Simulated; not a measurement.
# Timings for Hf3CuSi4O16: PBE, HSE06 and more

The system is a supercell of composition Hf3CuSi4O16. A run at the HSE06 level (24 atoms, 1×1×1 shifted k mesh) finished in 50 s, on one NVIDIA H100 GPU and 2 threads of an AMD EPYC 7R13 (Zen 3), building on an earlier run.

Cell: 24 atoms, edges of 6.647, 6.647 and 6.015 Å, angles of 90°, 11.07 Å³ per atom. Single points with forces, computed with an electronic-structure code. Settings: a 1×1×1 shifted k mesh; spin-polarised; total moment held. Hardware for each run: one NVIDIA H100 GPU and 2 threads of an AMD EPYC 7R13 (Zen 3).
- PBE (plane waves to 550 eV with PAW (an earlier set)): 11 s; gap 0.09 eV, largest force 0.020 eV/Å, net moment 1.00 μB
- r²SCAN (plane waves to 500 eV with PAW (an earlier set)): 5.0 s; gap 0.14 eV, largest force 0.398 eV/Å, net moment 1.00 μB
- HSE06 (plane waves to 420 eV with PAW (an earlier set); started from an earlier run; also populations, field gradients and analysis of states): 50 s; gap 0.74 eV, largest force 0.865 eV/Å, net moment 1.00 μB

No ratio to PBE is drawn for r²SCAN or HSE06, since the runs differ in settings. At one k point in this cell, the results of HSE06 may be off.

Times are wall-clock times, each measured once on a host shared with other jobs, which makes it rough. Other jobs may have used the GPU too. The program was a development build of December 2026, and later builds may differ in speed. With spin, its times can include a search for a lower state. Gaps lie between the cell's highest filled and lowest empty level on the k mesh. The 1×1×1 mesh is coarse, and a denser one would cost more. Results belong to these settings; their convergence is not shown here.
